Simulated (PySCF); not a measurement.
# What BP86 and CAM-B3LYP cost for C2H6S2Ta

C2H6S2Ta has 11 atoms, and is taken here with a charge of −1 and with spin multiplicity 1. A run at the CAM-B3LYP level (126 basis functions) finished in 11 s in PySCF, on 2 threads of an Arm Neoverse V2, building on an earlier run. Every run below took under a minute.

Neighbour distances: Ta–S 2.23 Å, Ta–C 2.19 Å, C–H 1.10 to 1.11 Å. Single points with forces, run with PySCF 2.14.0. Settings: Ta def2-SVP with ECP60, S def2-SVP, C def2-SVP, H def2-SVP (126 functions); density fitting; started from an earlier run. Each one ran with 2 threads of an Arm Neoverse V2.

| Method | Energy (hartree) | HOMO–LUMO gap (eV) | Wall time |
| --- | --- | --- | --- |
| BP86 | −933.30494 | 2.77 | 8.9 s |
| TPSS | −933.19471 | 2.96 | 14 s |
| CAM-B3LYP | −933.01734 | 6.91 | 11 s |
| ωB97X | −933.08662 | 8.87 | 11 s |

No ratio to BP86 is drawn for TPSS, CAM-B3LYP or ωB97X, because of a start from an earlier run.

The CAM-B3LYP run was launched with `OMP_NUM_THREADS=2 python run.py`.

Each time is the wall time of a single run on a host shared with other jobs, which makes it rough. The results hold for the settings shown, and need not be converged.
